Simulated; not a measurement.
# Si11AsO23: results and run times by method

The system is a supercell of composition Si11AsO23. A run at the HSE06 level (35 atoms, 1×1×1 shifted k mesh) finished in 52 s, on 8 threads of an Arm Neoverse V2, building on an earlier run. Every run below took under a minute.

Cell: 35 atoms, edges of 7.454, 7.454 and 10.042 Å, angles of 70.3°, 70.3° and 71.4°, 13.75 Å³ per atom. Single points with forces, computed with an electronic-structure code. Settings: a 1×1×1 shifted k mesh; spin-polarised; total moment held. Each run used 8 threads of an Arm Neoverse V2.

| Method | Basis | Gap (eV) | Largest force (eV/Å) | Net moment (μB) | Wall time | Notes |
| --- | --- | --- | --- | --- | --- | --- |
| PBE | PAW (an earlier set), 550 eV | 1.21 | 0.037 | 1.00 | 6.4 s |  |
| r²SCAN | PAW (an earlier set), 500 eV | 1.98 | 0.728 | 1.00 | 11 s |  |
| HSE06 | PAW (an earlier set), 420 eV | 2.49 | 1.029 | 1.00 | 52 s | started from an earlier run; also populations, field gradients and analysis of states |

No ratio to PBE is drawn for r²SCAN or HSE06, since the runs differ in settings.

The HSE06 run was launched with `dft run input.yaml --threads 8 --pin off --max-ram 18841MiB --backend cpu --events-out ev --progress --plain --runs-dir out`.

Times are wall-clock times, each measured once on a host shared with other jobs, which makes it rough. The program was a development build of December 2026, and later builds may differ in speed. With spin, its times can include a search for a lower state. Gaps lie between the cell's highest filled and lowest empty level on the k mesh. The 1×1×1 mesh is coarse, and a denser one would cost more. Results belong to these settings; their convergence is not shown here.
